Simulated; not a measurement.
How long does r²SCAN take for ScRh2Pb?

The system is a crystal of composition ScRh2Pb. A relaxation of cell and atoms at the r²SCAN level (4 atoms, 12×12×12 k mesh) took 4.8 min, on 1 thread of an Arm Neoverse V2. Every run below took under ten minutes.

Starting cell: 4 atoms, space group Fm-3m, edges of 4.605 Å, angles of 60°, 17.26 Å³ per atom. Relaxations of cell and atoms, run with an electronic-structure code. Settings: a 12×12×12 k mesh.

Method  Basis        Relaxed volume (Å³/atom)  Gap (eV)  Net moment (μB)  Wall time  Hardware                                        Notes
PBE     PAW, 420 eV  17.56                     none      –                38 s       1 thread, Intel Xeon Platinum 8375C (Ice Lake)  no spin polarisation
r²SCAN  PAW, 500 eV  17.17                     none      0.80             4.8 min    1 thread, Arm Neoverse V2                       spin-polarised; also populations

No cost ratio is given, since the runs differ in hardware and settings.

The r²SCAN run was launched with:
    dft run input.yaml --threads 1 --pin off --max-ram 2560MiB --backend cpu --events-out ev --progress --plain --runs-dir out

Each time is the wall time of a single run on a shared host, where other jobs can slow it. The times of the program are those of a development build of December 2026. With spin, its times can include a search for a lower state. Some runs may not have reached the lowest state. The results hold for the settings shown, and need not be converged.
